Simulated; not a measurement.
# Timings for Cu4Br3: PBE, PBE-QIDH and more

Cu4Br3 has 7 atoms, and is taken here with a charge of +1 and with spin multiplicity 1. A run at the PBE-QIDH/def2-TZVP level (324 basis functions) finished in 58 s, on 4 threads of an Arm Neoverse V1, building on an earlier run.

Neighbour distances: Cu–Br 2.30 to 2.43 Å, Cu–Cu 2.33 to 2.54 Å. Single points, run with an electronic-structure code. Settings: def2-TZVP (324 functions); no search from other starts. Each run used 4 threads of an Arm Neoverse V1.

| Method | Energy (hartree) | HOMO–LUMO gap (eV) | Wall time | Notes |
| --- | --- | --- | --- | --- |
| PBE-D4 | −14282.48475 | 0.61 | 14 s | started from an earlier run |
| PBE0-D4 | −14282.70961 | 2.45 | 34 s |  |
| PBE-QIDH | −14280.62767 | – | 58 s | 63 frozen orbitals; started from an earlier run |

No ratio to PBE-D4 is drawn for PBE0-D4 or PBE-QIDH, because of different settings or a start from an earlier run.

The PBE-QIDH run was launched with `dft run in.yaml --threads 4 --pin off --events-out ev --progress --plain --max-ram 6963MiB`.

Each time is the wall time of a single run on a shared host, where other jobs can slow it. The program was a development build of December 2026, and later builds may differ in speed. Results belong to these settings; their convergence is not shown here.
